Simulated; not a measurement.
# Timings for BeAl2Se3O: PBE and r²SCAN

The system is a crystal of composition BeAl2Se3O. A run at the r²SCAN level (7 atoms, 6×6×6 k mesh) finished in 51 s, on 1 thread of an Intel Xeon Platinum 8259CL (Cascade Lake). Every run below took under a minute.

Cell: 7 atoms, space group Cm, edges of 5.245, 5.245 and 6.049 Å, angles of 114.5°, 114.5° and 86.4°, 19.51 Å³ per atom. Single points, computed with an electronic-structure code. Settings: a 6×6×6 k mesh; no spin polarisation. Each run used 1 thread of an Intel Xeon Platinum 8259CL (Cascade Lake).

| Method | Basis | Gap (eV) | Pressure (GPa) | Largest force (eV/Å) | Wall time | Notes |
| --- | --- | --- | --- | --- | --- | --- |
| PBE | PAW, 420 eV | 1.34 | – | – | 30 s | started from an earlier run; also analysis of states |
| r²SCAN | PAW, 500 eV | 1.86 | −1.9 | 0.253 | 51 s | also forces and stress |

No cost ratio is given, since the runs differ in settings.

The r²SCAN run was launched with `dft run input.yaml --threads 1 --pin off --max-ram 2560MiB --backend cpu --events-out ev --progress --plain --runs-dir out`.

Each time is the wall time of a single run on a host shared with other jobs, which makes it rough. The times of the program are those of a development build of December 2026. Gaps are read on the k mesh, which can miss the band edges. Results belong to these settings; their convergence is not shown here.
